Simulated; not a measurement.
# What PBE and r²SCAN cost for PrPt2B2C

The system is a crystal of composition PrPt2B2C. A run at the r²SCAN level (6 atoms, 10×10×10 k mesh) took 18 s, on 4 threads of an Intel Xeon Platinum 8488C (Sapphire Rapids). Every run below took under a minute.

Cell: 6 atoms, space group I4/mmm, edges of 6.052 Å, angles of 142.7°, 142.7° and 53.7°, 13.46 Å³ per atom. Single point with forces, stress and populations, computed with an electronic-structure code. Settings: plane waves to 420 eV with PAW; a 10×10×10 k mesh; no spin polarisation. PBE+U (U = 6 eV on Pr) took 40 s on 4 threads of an Arm Neoverse V2. Result: no gap, pressure −0.3 GPa, largest force 0.080 eV/Å.

Another cell: 6 atoms, space group I4/mmm, edges of 6.028 Å, angles of 142.9°, 142.9° and 53.5°, 13.22 Å³ per atom. Single point with forces and stress, run with an electronic-structure code. Settings: plane waves to 500 eV with PAW; a 10×10×10 k mesh; no spin polarisation. r²SCAN took 18 s on 4 threads of an Intel Xeon Platinum 8488C (Sapphire Rapids). Result: no gap, pressure −4.2 GPa, largest force 0.031 eV/Å.

The r²SCAN run was launched with `dft run input.yaml --threads 4 --pin off --max-ram 7168MiB --backend cpu --events-out ev --progress --plain --runs-dir out`.

Times are wall-clock times, each measured once on a shared host, where other jobs can slow it. The times of the program are those of a development build of December 2026. The results hold for the settings shown, and need not be converged.
